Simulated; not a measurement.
Timings for ZnAlH3O2: r²SCAN, CCSD(T) and more

ZnAlH3O2 (SMILES [OH][AlH][O][ZnH]) has 7 atoms, and is taken here as neutral and with spin multiplicity 1. A run at the CCSD(T)/def2-TZVP level (165 basis functions) finished in 26 s, on 2 threads of an Intel Xeon 6975P-C (Granite Rapids). Every run below took under a minute.

Neighbour distances include: Zn–O 1.74 Å, Al–O 1.70 to 1.71 Å, Zn–H 1.51 Å, Al–H 1.58 Å. Single points, computed with an electronic-structure code. Hardware for each run: 2 threads of an Intel Xeon 6975P-C (Granite Rapids).

Method   Basis                       Energy (hartree)  Correlation energy (hartree)  HOMO–LUMO gap (eV)  Dipole (D)  Wall time  Notes
PBE0     def2-TZVPD (201 functions)  −2173.74674       –                             7.77                1.92        3.9 s      also forces
CCSD(T)  def2-TZVP (165 functions)   −2172.58492       −1.19443                      –                   –           26 s       12 frozen orbitals

No ratio is drawn from the two times, since the runs differ in settings.

Another geometry was used too. Neighbour distances include: Zn–O 1.74 Å, Al–O 1.64 to 1.66 Å, Zn–H 1.47 Å, Al–H 1.50 Å. Single point, run with an electronic-structure code. Settings: def2-SVP (92 functions); no search from other starts. r²SCAN-D4 took 1.1 s on 2 threads of an Intel Xeon 6975P-C (Granite Rapids). Result: energy −2173.61605 hartree, HOMO–LUMO gap 6.42 eV.

The CCSD(T)/def2-TZVP run was launched with:
    dft run input.yaml --threads 2 --pin off --max-ram 4350MiB --events-out events.jsonl --progress --plain --runs-dir runs

Times are wall-clock times, each measured once on a host shared with other jobs, which makes it rough. The program was a development build of December 2026, and later builds may differ in speed. Unless noted, its times include a search for a lower state from other starts. Results belong to these settings; their convergence is not shown here.
